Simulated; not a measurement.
# How long does r²SCAN take for CH6BSb?

CH6BSb has 9 atoms, and is taken here as neutral and with spin multiplicity 1. A run at the r²SCAN-D4/def2-SVP level (84 basis functions) finished in 1.4 s, on 2 threads of an Arm Neoverse V2. Every run below took under ten seconds.

Neighbour distances include: C–Sb 2.25 Å, B–Sb 2.66 Å, B–C 1.53 Å, C–H 1.08 Å. No bond of normal length joins CH4BSb, H and H, which come within 0.80 Å. Single points, run with an electronic-structure code. Each run used 2 threads of an Arm Neoverse V2.

| Method | Basis | Energy (hartree) | Wall time | Notes |
| --- | --- | --- | --- | --- |
| r²SCAN-D4 | def2-SVP (84 functions) | −306.68608 | 1.4 s | no search from other starts; core potential |
| HF | STO-3G (43 functions) | −6316.50587 | 0.36 s |  |

No ratio is drawn from the two times, since the runs differ in settings.

The r²SCAN-D4/def2-SVP run was launched with `dft run input.yaml --threads 2 --pin off --max-ram 4350MiB --events-out events.jsonl --progress --plain --runs-dir runs`.

Each time is the wall time of a single run on a host shared with other jobs, which makes it rough. The program was a development build of December 2026, and later builds may differ in speed. Unless noted, its times include a search for a lower state from other starts. The results hold for the settings shown, and need not be converged.
